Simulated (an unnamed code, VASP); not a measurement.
# What r²SCAN cost for Cu4I4

The system is a slab of composition Cu4I4. A relaxation of the atoms at the r²SCAN level (8 atoms, 6×6×1 k mesh) finished in 21 min in the unnamed code, on 2 threads of an Intel Xeon at 2.5 GHz (Skylake/Cascade Lake).

Starting cell: 8 atoms, edges of 4.259, 4.259 and 26.302 Å, angles of 90°, 90° and 120°. Relaxation of the atoms, computed with the unnamed code. Further output: fields on a grid. Settings: plane waves to 500 eV with PAW; a 6×6×1 k mesh; no spin polarisation. r²SCAN took 21 min on 2 threads of an Intel Xeon at 2.5 GHz (Skylake/Cascade Lake). Result: no gap.

Another structure of this composition: 8 atoms, edges of 4.297, 6.078 and 20.446 Å, angles of 90°. Single point with forces and stress, run with VASP 6.6.1. Settings: plane waves to 520 eV with PAW (Cu, I); a 6×4×1 k mesh; no spin polarisation; PBE. Result: gap 1.63 eV, largest force 0.015 eV/Å.

The r²SCAN run was launched with `dft run input.yaml --threads 2 --pin off --max-ram 5120MiB --backend cpu --events-out ev --progress --plain --runs-dir out`.

Times are wall-clock times, each measured once on a shared host, where other jobs can slow it. The times of the unnamed code are those of a development build of December 2026. Gaps lie between the cell's highest filled and lowest empty level on the k mesh. The results hold for the settings shown, and need not be converged.
